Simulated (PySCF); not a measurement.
# How long does PBE0 take for C6H4N2?

C6H4N2 (SMILES C#Cc1cccnn1) has 12 atoms, and is taken here as neutral and with spin multiplicity 1. A run at the PBE0/def2-SVP level (132 basis functions) took 11 s in PySCF, on 1 thread of an Intel Xeon Platinum 8488C (Sapphire Rapids). Every run below took under a minute.

Neighbour distances: N–N 1.29 Å, C–N 1.32 to 1.33 Å, C–C 1.20 to 1.42 Å, C–H 1.05 to 1.08 Å. NMR calculation, run with PySCF 2.14.0 (with in-house routines). Settings: pcSseg-1 (156 functions); density fitting; continuum solvent, methanol. mPW1PW91 took 24 s on 1 thread of an Intel Xeon Platinum 8488C (Sapphire Rapids). Result: mean C shielding 59.0 ppm, mean H shielding 24.33 ppm, HOMO–LUMO gap 5.41 eV.

The geometry is the same as above. Single point, computed with PySCF 2.14.0 (with in-house routines). Settings: def2-SVP (132 functions); density fitting; continuum solvent, methanol. PBE0 took 11 s on 1 thread of an Intel Xeon Platinum 8488C (Sapphire Rapids). Result: energy −339.79140 hartree, HOMO–LUMO gap 5.25 eV, dipole 5.47 D.

Each time is the wall time of a single run on a host shared with other jobs, which makes it rough. The results hold for the settings shown, and need not be converged.
